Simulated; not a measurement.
# Timings for Cd36PS35: PBE, HSE06 and more

The system is a supercell of composition Cd36PS35. A run at the HSE06 level (72 atoms, 1×1×1 shifted k mesh) finished in 2.1 min, on one NVIDIA H100 GPU and 4 threads of an AMD EPYC 7R13 (Zen 3), building on an earlier run.

Cell: 72 atoms, edges of 12.492, 12.492 and 13.535 Å, angles of 90°, 90° and 120°, 25.40 Å³ per atom. Single points with forces, computed with an electronic-structure code. Settings: a 1×1×1 shifted k mesh; spin-polarised; total moment held. Hardware for each run: one NVIDIA H100 GPU and 4 threads of an AMD EPYC 7R13 (Zen 3).
- PBE (plane waves to 420 eV with PAW (an earlier set); started from an earlier run): 4.0 s; gap 0.23 eV, largest force 0.015 eV/Å, net moment 1.00 μB
- r²SCAN (plane waves to 500 eV with PAW (an earlier set)): 8.2 s; gap 0.46 eV, largest force 0.109 eV/Å, net moment 1.00 μB
- HSE06 (plane waves to 420 eV with PAW (an earlier set); started from an earlier run; also populations, field gradients and analysis of states): 2.1 min; largest force 0.252 eV/Å

No ratio to PBE is drawn for r²SCAN or HSE06, since the runs differ in settings. At one k point in this cell, the results of HSE06 may be off.

Times are wall-clock times, each measured once on a shared host, where other jobs can slow it. Other jobs may have used the GPU too. The program was a development build of December 2026, and later builds may differ in speed. With spin, its times can include a search for a lower state. Gaps lie between the cell's highest filled and lowest empty level on the k mesh. Results belong to these settings; their convergence is not shown here.
